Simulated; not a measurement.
Timings for YbCl2: PBE and r²SCAN

The system is a periodic cell of composition YbCl2. A run at the r²SCAN level (3 atoms, 8×8×4 k mesh) needed 3.0 min, on 1 thread of an Arm Neoverse N1. Every run below took under five minutes.

Cell: 3 atoms, edges of 4.103, 4.103 and 6.591 Å, angles of 90.3°, 90.3° and 60°, 32.03 Å³ per atom. Single points, run with an electronic-structure code. Settings: an 8×8×4 k mesh; no spin polarisation. Hardware for each run: 1 thread of an Arm Neoverse N1.

Method  Basis        Gap (eV)  Pressure (GPa)  Largest force (eV/Å)  Wall time  Notes
PBE     PAW, 420 eV  0.81      –               –                     18 s       started from an earlier run; also analysis of states
r²SCAN  PAW, 500 eV  1.11      −1.0            0.104                 3.0 min    also forces, stress, bands on a path, DOS, Bader charges and populations

No ratio is drawn from the two times, since the runs differ in settings.

The r²SCAN run was launched with:
    dft run input.yaml --threads 1 --pin off --max-ram 2560MiB --backend cpu --events-out ev --progress --plain --runs-dir out

Each time is the wall time of a single run on a shared host, where other jobs can slow it. The program was a development build of December 2026, and later builds may differ in speed. Gaps are read on the k mesh, which can miss the band edges. Results belong to these settings; their convergence is not shown here.
